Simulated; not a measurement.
# The cost of calculations on BeSnSiH6S

BeSnSiH6S has 10 atoms, and is taken here as neutral and with spin multiplicity 1. A run at the CCSD(T)/def2-SVP level (101 basis functions) took 10 s, on 2 threads of an Arm Neoverse V1. Every run below took under a minute.

Neighbour distances include: Sn–S 2.72 Å, Sn–Si 2.72 Å, Be–Sn 2.78 Å, Be–S 2.16 Å. Single points, computed with an electronic-structure code. Settings: core potential. Hardware for each run: 2 threads of an Arm Neoverse V1.
- MP2 (def2-TZVPP, 237 functions; 14 frozen orbitals): 7.8 s; energy −918.72118 hartree, correlation energy −0.73053 hartree
- CCSD(T) (def2-SVP, 101 functions; 14 frozen orbitals): 10 s; energy −918.19517 hartree, correlation energy −0.47045 hartree

No ratio is drawn from the two times, since the runs differ in settings.

The CCSD(T)/def2-SVP run was launched with `dft run input.yaml --threads 2 --pin off --max-ram 4350MiB --events-out events.jsonl --progress --plain --runs-dir runs`.

Times are wall-clock times, each measured once on a host shared with other jobs, which makes it rough. The times of the program are those of a development build of December 2026. Unless noted, its times include a search for a lower state from other starts. Results belong to these settings; their convergence is not shown here.
